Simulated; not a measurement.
How long does PBE0 take for CHBK?

CHBK (SMILES B=[C+][K]) has 4 atoms, and is taken here with a charge of +1 and with spin multiplicity 1. A run at the PBE0/def2-TZVPD level (119 basis functions) took 2.5 s, on 1 thread of an Arm Neoverse V1.

Neighbour distances: K–C 2.85 Å, B–C 1.34 Å, B–H 1.16 Å. Single points, computed with an electronic-structure code. Each run used 1 thread of an Arm Neoverse V1.

Method     Basis                    Energy (hartree)  Wall time  Notes
r²SCAN-D4  def2-SVP (57 functions)  −662.82414        1.9 s      no search from other starts
HF         STO-3G (24 functions)    −655.08141        0.14 s

No ratio is drawn from the two times, since the runs differ in settings.

Another geometry was used too. Neighbour distances: K–C 2.84 Å, B–C 1.45 Å, B–H 1.19 Å. Single point, computed with an electronic-structure code. Settings: def2-TZVPD (119 functions). PBE0 took 2.5 s on 1 thread of an Arm Neoverse V1. Result: energy −662.82562 hartree.

The PBE0/def2-TZVPD run was launched with:
    dft run input.yaml --threads 1 --pin off --max-ram 2610MiB --events-out events.jsonl --progress --plain --runs-dir runs

Each time is the wall time of a single run on a host shared with other jobs, which makes it rough. The program was a development build of December 2026, and later builds may differ in speed. Unless noted, its times include a search for a lower state from other starts. The results hold for the settings shown, and need not be converged.
